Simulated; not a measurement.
# Timings for CH8N2OSi: BLYP, CCSD(T) and more

CH8N2OSi (SMILES NCO[SiH2]N) has 13 atoms, and is taken here as neutral and with spin multiplicity 1. A run at the CCSD(T)/def2-TZVPP level (278 basis functions) needed 3.9 min, on 4 threads of an Arm Neoverse V2. Every run below took under five minutes.

Neighbour distances include: Si–O 1.65 Å, Si–N 1.70 Å, C–O 1.42 Å, C–N 1.42 Å. Single points, computed with an electronic-structure code. Each one ran with 4 threads of an Arm Neoverse V2.

| Method | Basis | Energy (hartree) | Correlation energy (hartree) | HOMO–LUMO gap (eV) | Dipole (D) | Wall time | Notes |
| --- | --- | --- | --- | --- | --- | --- | --- |
| BLYP-D4 | def2-TZVPP (278 functions) | −517.25347 | – | 5.63 | – | 2.0 s |  |
| revPBE-D4 | def2-TZVPP (278 functions) | −517.20256 | – | 5.74 | – | 2.0 s |  |
| B97M-V | def2-TZVPP (278 functions) | −517.19778 | – | 6.38 | – | 9.5 s |  |
| r²SCAN-D4 | def2-TZVPP (278 functions) | −517.16627 | – | 6.64 | 1.58 | 4.7 s | also forces |
| HSE06-D4 | def2-TZVPP (278 functions) | −516.92187 | – | 7.27 | – | 3.2 s |  |
| PBE0-D4 | def2-TZVPP (278 functions) | −516.94069 | – | 8.05 | – | 2.9 s |  |
| r²SCANh-D4 | def2-TZVPP (278 functions) | −517.15319 | – | 7.45 | – | 5.0 s |  |
| B2PLYP | def2-TZVPP (278 functions) | −517.02210 | – | – | – | 5.5 s | 9 frozen orbitals |
| MP2 | def2-QZVPP (538 functions) | −516.45656 | −1.03320 | – | – | 25 s | 9 frozen orbitals |
| RPA@PBE | def2-TZVPP (278 functions) | −516.90954 | −1.56758 | – | – | 6.0 s | 9 frozen orbitals |
| CCSD(T) | def2-TZVPP (278 functions) | −516.44293 | −1.04040 | – | – | 3.9 min | 9 frozen orbitals |

At the same numerical settings on the same kind of machine, B2PLYP/def2-TZVPP took about 2.8 times as long as BLYP-D4/def2-TZVPP, RPA@PBE/def2-TZVPP about 3.0 times and CCSD(T)/def2-TZVPP about 120 times. No ratio to BLYP-D4/def2-TZVPP is drawn for r²SCAN-D4/def2-TZVPP or MP2/def2-QZVPP, since the runs differ in settings.

The CCSD(T)/def2-TZVPP run was launched with `dft run in.yaml --threads 4 --pin off --events-out ev --progress --plain --max-ram 10444MiB`.

Each time is the wall time of a single run on a shared host, where other jobs can slow it. The program was a development build of December 2026, and later builds may differ in speed. Unless noted, its times include a search for a lower state from other starts. Results belong to these settings; their convergence is not shown here.
